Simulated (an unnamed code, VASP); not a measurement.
# Timings for SnO2: PBE, HSE06 and more

The system is a crystal of composition SnO2. A run at the HSE06 level (6 atoms, 4×4×4 k mesh) finished in 22 s in the unnamed code, on one NVIDIA H100 GPU and 2 threads of an AMD EPYC 7R13 (Zen 3).

Cell: 6 atoms, space group P4_2/nmc, edges of 3.549, 3.549 and 5.429 Å, angles of 90°, 11.40 Å³ per atom. Single points with forces, stress and bands on a path, computed with the unnamed code. Settings: no spin polarisation.

| Method | Basis | k mesh | Gap (eV) | Pressure (GPa) | Largest force (eV/Å) | Wall time | Hardware | Notes |
| --- | --- | --- | --- | --- | --- | --- | --- | --- |
| PBE | PAW, 420 eV | 8×8×6 | 1.13 | 8.3 | 0.237 | 4.4 s | 2 threads, AMD EPYC 7R13 (Zen 3) | also fields on a grid |
| r²SCAN | PAW, 500 eV | 8×8×6 | 1.70 | 0.0 | 0.000 | 5.9 s | 2 threads, AMD EPYC 7R13 (Zen 3) |  |
| HSE06 | PAW, 420 eV | 4×4×4 | 2.62 | −2.1 | 0.143 | 22 s | 1 × NVIDIA H100 + 2 threads, AMD EPYC 7R13 (Zen 3) | also fields on a grid |
| PBE0 | PAW, 420 eV | 4×4×4 | 3.32 | −2.2 | 0.146 | 23 s | 1 × NVIDIA H100 + 2 threads, AMD EPYC 7R13 (Zen 3) |  |

No ratio to PBE is drawn for r²SCAN, HSE06 or PBE0, since the runs differ in hardware or settings.

Starting cell: 6 atoms, space group P4_2/nmc, edges of 3.593, 3.593 and 5.532 Å, angles of 90°, 11.90 Å³ per atom. Relaxations of cell and atoms, computed with VASP 6.6.1. Settings: plane waves to 600 eV with PAW (O, Sn_d); a 6×6×4 k mesh; no spin polarisation.

| Method | Relaxed volume (Å³/atom) | Gap (eV) |
| --- | --- | --- |
| PBEsol | 11.40 | 0.90 |
| r²SCAN | 11.42 | 1.67 |

The gap is 0.77 eV wider with r²SCAN than with PBEsol.

Each step of the r²SCAN (VASP) run was launched with `mpirun -np 1 vasp_std > vasp.out`.

Each time is the wall time of a single run on a shared host, where other jobs can slow it. Other jobs may have used the GPU too. The unnamed code was a development build of December 2026, and later builds may differ in speed. Gaps are read on the k mesh, which can miss the band edges. Results belong to these settings; their convergence is not shown here.
